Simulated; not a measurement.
# B2HS: results and run times by method

B2HS has 4 atoms, and is taken here as neutral and with spin multiplicity 6, which need not be its ground state. A run at the CCSDT(Q)/cc-pVDZ level (51 basis functions) took 63 s, on 1 thread of an Arm Neoverse V1. Every run below took under five minutes.

Neighbour distances: B–S 1.76 Å, B–B 1.52 Å, S–H 1.35 Å. Single points, computed with an electronic-structure code. Each one ran with 1 thread of an Arm Neoverse V1.

| Method | Basis | Energy (hartree) | Correlation energy (hartree) | Wall time | Notes |
| --- | --- | --- | --- | --- | --- |
| LDA | cc-pVDZ (51 functions) | −446.14427 | – | 2.6 s | unrestricted |
| PBE | cc-pVDZ (51 functions) | −447.85552 | – | 4.1 s | unrestricted |
| r²SCAN | cc-pVDZ (51 functions) | −448.05878 | – | 7.0 s | unrestricted |
| HF | cc-pVDZ (51 functions) | −447.15400 | – | 1.7 s | unrestricted |
| B3LYP | cc-pVDZ (51 functions) | −448.12261 | – | 2.0 s | unrestricted |
| PBE0 | cc-pVDZ (51 functions) | −447.89970 | – | 2.2 s | unrestricted |
| ωB97M-V | cc-pVDZ (51 functions) | −448.04386 | – | 11 s | unrestricted |
| B2PLYP | cc-pVDZ (51 functions) | −447.89503 | – | 2.9 s | 7 frozen orbitals; unrestricted |
| MP2 | cc-pVDZ (51 functions) | −447.36358 | −0.20958 | 1.2 s | 7 frozen orbitals; unrestricted |
| RPA@PBE | cc-pVDZ (51 functions) | −447.55140 | −0.41774 | 6.5 s | 7 frozen orbitals; unrestricted |
| MRCISD+Q(13,11) | cc-pVDZ (51 functions) | −447.40904 | – | 22 s | frozen core; restricted open-shell |
| CCSD | cc-pVDZ (51 functions) | −447.40295 | −0.24895 | 9.0 s | 7 frozen orbitals; unrestricted |
| CCSD(T) | cc-pVDZ (51 functions) | −447.41180 | −0.25780 | 9.5 s | 7 frozen orbitals; unrestricted |
| CCSDT | STO-3G (20 functions) | −442.13561 | −0.08507 | 4.9 s | 7 frozen orbitals; unrestricted; also forces |
| CCSDT(Q) | cc-pVDZ (51 functions) | −447.41412 | −0.26012 | 63 s | 7 frozen orbitals; unrestricted |

No ratio to PBE/cc-pVDZ is drawn for the higher levels, because of different settings or searches for a lower state. CCSDT(Q)/cc-pVDZ lies 2.32 millihartree below CCSD(T)/cc-pVDZ.

The CCSDT(Q)/cc-pVDZ run was launched with `dft run in.yaml --threads 1 --pin off --events-out ev --progress --plain --max-ram 2393MiB`.

Times are wall-clock times, each measured once on a shared host, where other jobs can slow it. The program was a development build of December 2026, and later builds may differ in speed. Unless noted, its times include a search for a lower state from other starts. The results hold for the settings shown, and need not be converged.
